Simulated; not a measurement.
# Timings for CH5GeN: PBE, CCSD(T) and more

CH5GeN has 8 atoms, and is taken here with a charge of +1 and with spin multiplicity 2. A run at the CCSD(T)/def2-QZVPP level (353 basis functions) finished in 24 s, on one NVIDIA H100 GPU and 2 threads of an AMD EPYC 7R13 (Zen 3).

Neighbour distances: Ge–N 1.82 Å, Ge–C 2.00 Å, N–H 1.01 Å, C–H 1.09 to 1.10 Å. Single points, run with an electronic-structure code. Settings: unrestricted.

| Method | Basis | Energy (hartree) | Correlation energy (hartree) | Wall time | Hardware | Notes |
| --- | --- | --- | --- | --- | --- | --- |
| PBE-D4 | def2-TZVPP (180 functions) | −2172.17471 | – | 3.8 s | 2 threads, AMD EPYC 7R13 (Zen 3) |  |
| r²SCAN-D4 | def2-TZVPP (180 functions) | −2172.54184 | – | 7.5 s | 2 threads, AMD EPYC 7R13 (Zen 3) |  |
| B3LYP-D4 | def2-TZVPP (180 functions) | −2172.66580 | – | 6.0 s | 2 threads, AMD EPYC 7R13 (Zen 3) |  |
| PBE0-D4 | def2-TZVPP (180 functions) | −2172.23288 | – | 4.7 s | 2 threads, AMD EPYC 7R13 (Zen 3) |  |
| ωB97M-V | def2-TZVPP (180 functions) | −2172.44064 | – | 13 s | 2 threads, AMD EPYC 7R13 (Zen 3) |  |
| B2PLYP | def2-TZVPP (180 functions) | −2172.15610 | – | 15 s | 2 threads, AMD EPYC 7R13 (Zen 3) | 11 frozen orbitals |
| CCSD(T) | def2-TZVPP (180 functions) | −2171.00959 | −0.64722 | 3.7 s | 1 × NVIDIA H100 + 2 threads, AMD EPYC 7R13 (Zen 3) | 11 frozen orbitals |
| CCSD(T) | def2-QZVPP (353 functions) | −2171.32393 | −0.91523 | 24 s | 1 × NVIDIA H100 + 2 threads, AMD EPYC 7R13 (Zen 3) | 11 frozen orbitals |

No ratio to PBE-D4/def2-TZVPP is drawn for the higher levels, because of different hardware or settings or searches for a lower state.

The CCSD(T)/def2-QZVPP run was launched with `dft run in.yaml --threads 2 --pin off --events-out ev --progress --plain --max-ram 20480MiB --backend cuda --devices 0, --max-vram 18GiB`.

Each time is the wall time of a single run on a shared host, where other jobs can slow it. Other jobs may have used the GPU too. The times of the program are those of a development build of December 2026. Unless noted, its times include a search for a lower state from other starts. The results hold for the settings shown, and need not be converged.
